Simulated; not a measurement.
# What PBE and CCSDTQ cost for CHAlP

CHAlP has 4 atoms, and is taken here as neutral and with spin multiplicity 6, which need not be its ground state. A run at the CCSDTQ/STO-3G level (24 basis functions) finished in 44 s, on 1 thread of an Arm Neoverse V2. Every run below took under five minutes.

Neighbour distances: C–P 1.69 Å, Al–C 1.89 Å, Al–H 1.59 Å. Single points, run with an electronic-structure code. Each run used 1 thread of an Arm Neoverse V2.

| Method | Basis | Energy (hartree) | Correlation energy (hartree) | Wall time | Notes |
| --- | --- | --- | --- | --- | --- |
| LDA | cc-pVDZ (55 functions) | −619.48658 | – | 2.2 s | unrestricted |
| PBE | cc-pVDZ (55 functions) | −621.84518 | – | 3.4 s | unrestricted |
| r²SCAN | cc-pVDZ (55 functions) | −622.12593 | – | 7.0 s | unrestricted |
| HF | cc-pVDZ (55 functions) | −620.91590 | – | 1.2 s | unrestricted |
| B3LYP | cc-pVDZ (55 functions) | −622.23198 | – | 2.5 s | unrestricted |
| PBE0 | cc-pVDZ (55 functions) | −621.90998 | – | 2.6 s | unrestricted |
| ωB97M-V | cc-pVDZ (55 functions) | −622.13734 | – | 12 s | unrestricted |
| B2PLYP | cc-pVDZ (55 functions) | −621.90195 | – | 2.6 s | 11 frozen orbitals; unrestricted |
| MP2 | cc-pVDZ (55 functions) | −621.10398 | −0.18807 | 1.2 s | 11 frozen orbitals; unrestricted; no search from other starts; also forces |
| RPA@PBE | cc-pVDZ (55 functions) | −621.28614 | −0.39812 | 5.5 s | 11 frozen orbitals; unrestricted |
| SC-NEVPT2(13,11) | cc-pVDZ (55 functions) | −621.10070 | – | 8.5 s | frozen core; restricted open-shell |
| CCSD(T) | cc-pVDZ (55 functions) | −621.15417 | −0.23827 | 3.5 s | 11 frozen orbitals; unrestricted |
| CCSDT | STO-3G (24 functions) | −613.73914 | −0.07323 | 5.5 s | no frozen orbitals; unrestricted |
| CCSDT(Q) | cc-pVDZ (55 functions) | −621.15598 | −0.24007 | 1.8 min | 11 frozen orbitals; unrestricted |
| CCSDTQ | STO-3G (24 functions) | −613.73110 | −0.07690 | 44 s | 11 frozen orbitals; restricted open-shell |

No ratio to PBE/cc-pVDZ is drawn for the higher levels, because of different settings or searches for a lower state. CCSDT(Q)/cc-pVDZ lies 1.81 millihartree below CCSD(T)/cc-pVDZ.

The CCSDTQ/STO-3G run was launched with `dft run in.yaml --threads 1 --pin off --events-out ev --progress --plain --max-ram 2393MiB`.

Times are wall-clock times, each measured once on a host shared with other jobs, which makes it rough. The program was a development build of December 2026, and later builds may differ in speed. Unless noted, its times include a search for a lower state from other starts. Results belong to these settings; their convergence is not shown here.
